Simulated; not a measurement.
The cost of calculations on NiP2H6

NiP2H6 has 9 atoms, and is taken here with a charge of +1 and with spin multiplicity 2. A run at the CCSD(T)/def2-TZVP level (155 basis functions) finished in 3.5 min, on 4 threads of an Arm Neoverse V1, building on an earlier run.

Neighbour distances: Ni–P 2.06 Å, P–H 1.43 to 1.44 Å. Single points, run with an electronic-structure code. Settings: def2-TZVP (155 functions); unrestricted; no search from other starts; started from an earlier run. Each run used 4 threads of an Arm Neoverse V1.

Method     Energy (hartree)  Correlation energy (hartree)  Wall time  Notes
PBE-D4     −2193.87844       –                             8.0 s
r²SCAN-D4  −2194.36902       –                             23 s
PBE0-D4    −2193.93555       –                             15 s
CCSD(T)    −2192.55673       −0.97690                      3.5 min    15 frozen orbitals

No ratio to PBE-D4 is drawn for r²SCAN-D4, PBE0-D4 or CCSD(T), because of different settings or a start from an earlier run.

The CCSD(T) run was launched with:
    dft run in.yaml --threads 4 --pin off --events-out ev --progress --plain --max-ram 3916MiB

Times are wall-clock times, each measured once on a shared host, where other jobs can slow it. The times of the program are those of a development build of December 2026. Results belong to these settings; their convergence is not shown here.
